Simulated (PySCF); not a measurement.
# C4H7B at 3 levels of theory: results, times and hardware

C4H7B (SMILES BC1C2CC12) has 12 atoms, and is taken here as neutral and with spin multiplicity 1. An NMR calculation at the B3LYP/def2-SVPD level (156 basis functions) took 12 s in PySCF, on 1 thread of an Arm Neoverse V1. Every run below took under a minute.

Neighbour distances: C–C 1.46 to 1.53 Å, B–C 1.55 Å, C–H 1.07 to 1.09 Å, B–H 1.17 Å. NMR calculations, computed with PySCF 2.14.0 (with in-house routines). Settings: density fitting. Each one ran with 1 thread of an Arm Neoverse V1.

| Method | Basis | Mean C shielding (ppm) | Mean H shielding (ppm) | HOMO–LUMO gap (eV) | Wall time | Notes |
| --- | --- | --- | --- | --- | --- | --- |
| B3LYP | def2-SVPD (156 functions) | 168.6 | 28.26 | 5.46 | 12 s | also field gradients |
| PBE0 | pcSseg-1 (120 functions) | 162.6 | 27.99 | 5.90 | 8.8 s | also field gradients |
| X3LYP | pcSseg-0 (59 functions) | 166.2 | 29.36 | 5.88 | 3.6 s |  |

No ratio to B3LYP/def2-SVPD is drawn for PBE0/pcSseg-1 or X3LYP/pcSseg-0, since the runs differ in settings.

Each time is the wall time of a single run on a shared host, where other jobs can slow it. The results hold for the settings shown, and need not be converged.
